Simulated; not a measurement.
# The cost of calculations on V2

V2 (SMILES [V][V+]) has 2 atoms, and is taken here with a charge of +1 and with spin multiplicity 4, which need not be its ground state. A run at the PBE0-D4/def2-SVP level (62 basis functions) needed 6.8 s, on 4 threads of an Intel Xeon Platinum 8259CL (Cascade Lake). Every run below took under a minute.

Neighbour distances: V–V 1.69 Å. Single points, computed with an electronic-structure code. Settings: unrestricted. Each one ran with 4 threads of an Intel Xeon Platinum 8259CL (Cascade Lake).

| Method | Basis | Energy (hartree) | Wall time | Notes |
| --- | --- | --- | --- | --- |
| LDA | def2-TZVPP | −1883.42686 | 4.6 s |  |
| PBE-D4 | def2-TZVPP | −1887.24014 | 7.8 s |  |
| r²SCAN-D4 | def2-TZVPP | −1887.58907 | 28 s |  |
| B3LYP-D4 | def2-TZVPP | −1887.66631 | 24 s |  |
| PBE0-D4 | def2-SVP (62 functions) | −1886.94938 | 6.8 s |  |
| ωB97M-V | def2-TZVPP | −1887.47178 | 35 s |  |
| B2PLYP | def2-TZVPP | −1887.33168 | 18 s | 10 frozen orbitals |

No ratio to PBE-D4/def2-TZVPP is drawn for the higher levels, because of different settings or searches for a lower state. ⟨S²⟩ of the unrestricted determinant reaches 4.01, against 3.75 for a pure spin state.

The PBE0-D4/def2-SVP run was launched with `dft run input.yaml --threads 4 --pin off --max-ram 10240MiB --backend cpu --events-out ev --progress --plain --runs-dir out`.

Each time is the wall time of a single run on a host shared with other jobs, which makes it rough. The times of the program are those of a development build of December 2026. Unless noted, its times include a search for a lower state from other starts. The results hold for the settings shown, and need not be converged.
